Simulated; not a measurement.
# The cost of calculations on C3HBrClNO

C3HBrClNO (SMILES Clc1cnc(Br)o1) has 8 atoms, and is taken here as neutral and with spin multiplicity 1. A run at the CCSD(T)/def2-SVP level (125 basis functions) took 54 s, on 2 threads of an Intel Xeon at 2.5 GHz (Skylake/Cascade Lake).

Neighbour distances include: C–Br 1.85 Å, C–Cl 1.69 Å, C–O 1.36 to 1.37 Å, C–N 1.29 to 1.38 Å. Single points, computed with an electronic-structure code. Hardware for each run: 2 threads of an Intel Xeon at 2.5 GHz (Skylake/Cascade Lake).

| Method | Basis | Energy (hartree) | Correlation energy (hartree) | Wall time | Notes |
| --- | --- | --- | --- | --- | --- |
| MP2 | def2-TZVPP (259 functions) | −3276.82693 | −1.35539 | 31 s | 19 frozen orbitals |
| CCSD(T) | def2-SVP (125 functions) | −3275.86201 | −1.15155 | 54 s | 19 frozen orbitals |

No cost ratio is given, since the runs differ in settings.

Another geometry was used too. Neighbour distances include: C–Br 1.84 Å, C–Cl 1.69 Å, C–O 1.34 to 1.36 Å, C–N 1.29 to 1.36 Å. Single point, computed with an electronic-structure code. Settings: def2-SVP (125 functions); no search from other starts. r²SCAN-D4 took 5.1 s on 2 threads of an Intel Xeon at 2.5 GHz (Skylake/Cascade Lake). Result: energy −3278.41457 hartree, HOMO–LUMO gap 4.76 eV.

The CCSD(T)/def2-SVP run was launched with `dft run input.yaml --threads 2 --pin off --max-ram 5220MiB --events-out events.jsonl --progress --plain --runs-dir runs`.

Times are wall-clock times, each measured once on a shared host, where other jobs can slow it. The times of the program are those of a development build of December 2026. Unless noted, its times include a search for a lower state from other starts. Results belong to these settings; their convergence is not shown here.
